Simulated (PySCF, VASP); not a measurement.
# AlH2OCl at 4 levels of theory: results, times and hardware

The system is AlH2OCl in a periodic box. A run at the G₀W₀@PBE0 level (5 atoms, 1×1×1 k mesh) needed 21 s in PySCF, on 2 threads of an Arm Neoverse N1, building on an earlier run.

Cell: 5 atoms, edges of 13.000, 13.000 and 11.000 Å, angles of 90°. Single points, run with PySCF 2.14.0. Settings: Gaussian basis 6-31g* (all-electron); a 1×1×1 k mesh; no spin polarisation; integrals read from an earlier run. Each run used 2 threads of an Arm Neoverse N1.

| Method | Gap (eV) | Correlation energy (eV/atom) | Wall time | Notes |
| --- | --- | --- | --- | --- |
| RPA@PBE | – | −3.074 | 26 s | 11 frozen bands; time includes a second solve with a finite-size correction |
| G₀W₀@PBE0 | 12.34 | – | 21 s | 11 frozen bands |

No cost ratio is given, because of a start from an earlier run. The 12.34 eV of G₀W₀@PBE0 is a quasiparticle gap; its starting point has 8.40 eV.

The cell is the same as above. Single points with forces, stress and fields on a grid, computed with VASP 6.6.1. Settings: a 1×1×1 k mesh; no spin polarisation. Each one ran with 1 MPI rank on an AMD EPYC 9R45 (Zen 5).

| Method | Basis | Gap (eV) | Largest force (eV/Å) |
| --- | --- | --- | --- |
| PBE | PAW (Al, Cl, H, O), 520 eV | 6.12 | 0.596 |
| r²SCAN | PAW (Al, Cl_h, H_h, O_h), 900 eV | 6.84 | 0.089 |

The G₀W₀@PBE0 run was launched with `OMP_NUM_THREADS=2 python -u run.py > log`.

Each time is the wall time of a single run on a host shared with other jobs, which makes it rough. Gaps lie between the cell's highest filled and lowest empty level on the k mesh. Results belong to these settings; their convergence is not shown here.
